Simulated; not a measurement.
How long does CCSD(T) take for C2H6F2Si?

C2H6F2Si (SMILES FCC[SiH2]F) has 11 atoms, and is taken here as neutral and with spin multiplicity 1. A run at the CCSD(T)/def2-TZVPP level (250 basis functions) needed 2.9 min, on 4 threads of an Arm Neoverse V1. Every run below took under five minutes.

Neighbour distances include: Si–F 1.60 Å, Si–C 1.87 Å, C–F 1.39 Å, C–C 1.51 Å. Single points, run with an electronic-structure code. Hardware for each run: 4 threads of an Arm Neoverse V1.

Method     Basis                       Energy (hartree)  Correlation energy (hartree)  HOMO–LUMO gap (eV)  Dipole (D)  Wall time  Notes
LDA        def2-TZVPP (250 functions)  −566.00082        –                             6.61                –           1.2 s
revPBE-D4  def2-TZVPP (250 functions)  −569.05572        –                             6.89                –           1.9 s
B97M-V     def2-TZVPP (250 functions)  −569.04768        –                             7.49                –           9.5 s
r²SCAN-D4  def2-TZVPP (250 functions)  −569.03627        –                             7.60                2.30        4.7 s      also forces
HSE06-D4   def2-TZVPP (250 functions)  −568.76656        –                             8.36                –           2.9 s
LC-ωPBE    def2-TZVPP (250 functions)  −568.94950        –                             14.09               –           2.4 s
PBE0-D4    def2-TZVPP (250 functions)  −568.78671        –                             9.14                –           2.7 s
PBE-QIDH   def2-TZVPP (250 functions)  −568.66529        –                             –                   –           5.0 s      9 frozen orbitals
MP2        def2-QZVPP (478 functions)  −568.30761        −1.04699                      –                   –           22 s       9 frozen orbitals
RPA@PBE    def2-TZVPP (250 functions)  −568.73451        −1.55826                      –                   –           5.5 s      9 frozen orbitals
CCSD(T)    def2-TZVPP (250 functions)  −568.27558        −1.03715                      –                   –           2.9 min    9 frozen orbitals
CCSDT      STO-3G (35 functions)       −560.23984        −0.23236                      –                   –           15 s       no frozen orbitals; unrestricted

On like hardware and at like settings, PBE-QIDH/def2-TZVPP took about 4.0 times as long as LDA/def2-TZVPP, RPA@PBE/def2-TZVPP about 4.4 times and CCSD(T)/def2-TZVPP about 140 times. No ratio to LDA/def2-TZVPP is drawn for r²SCAN-D4/def2-TZVPP, MP2/def2-QZVPP or CCSDT/STO-3G, since the runs differ in settings.

The CCSD(T)/def2-TZVPP run was launched with:
    dft run in.yaml --threads 4 --pin off --events-out ev --progress --plain --max-ram 10444MiB

Each time is the wall time of a single run on a shared host, where other jobs can slow it. The program was a development build of December 2026, and later builds may differ in speed. Unless noted, its times include a search for a lower state from other starts. Results belong to these settings; their convergence is not shown here.
